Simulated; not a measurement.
# LiP at 2 levels of theory: results, times and hardware

The system is a crystal of composition LiP. A run at the r²SCAN level (2 atoms, 6×6×6 k mesh) needed 2.7 s, on 1 thread of an Arm Neoverse V1. Every run below took under ten minutes.

Cell: 2 atoms, space group P-6m2, edges of 3.274, 3.274 and 3.194 Å, angles of 90°, 90° and 120°, 14.83 Å³ per atom. Single points with forces and stress, computed with an electronic-structure code. Settings: a 6×6×6 k mesh; no spin polarisation.
- PBE (plane waves to 420 eV with PAW): 1.3 s on 1 thread of an Intel Xeon Platinum 8259CL (Cascade Lake); no gap, pressure 1.2 GPa
- r²SCAN (plane waves to 500 eV with PAW): 2.7 s on 1 thread of an Arm Neoverse V1; no gap, pressure 1.1 GPa

No ratio is drawn from the two times, since the runs differ in hardware and settings.

The starting cell is the same as above. Relaxation of cell and atoms, run with an electronic-structure code. Settings: plane waves to 500 eV with PAW; an 18×18×18 k mesh; no spin polarisation. r²SCAN took 5.2 min on 1 thread of an Arm Neoverse V1. Result: relaxed volume 13.86 Å³/atom, no gap.

The r²SCAN (single point) run was launched with `dft run input.yaml --threads 1 --pin off --max-ram 3072MiB --backend cpu --events-out ev --progress --plain --runs-dir out`.

Times are wall-clock times, each measured once on a host shared with other jobs, which makes it rough. The program was a development build of December 2026, and later builds may differ in speed. The results hold for the settings shown, and need not be converged.
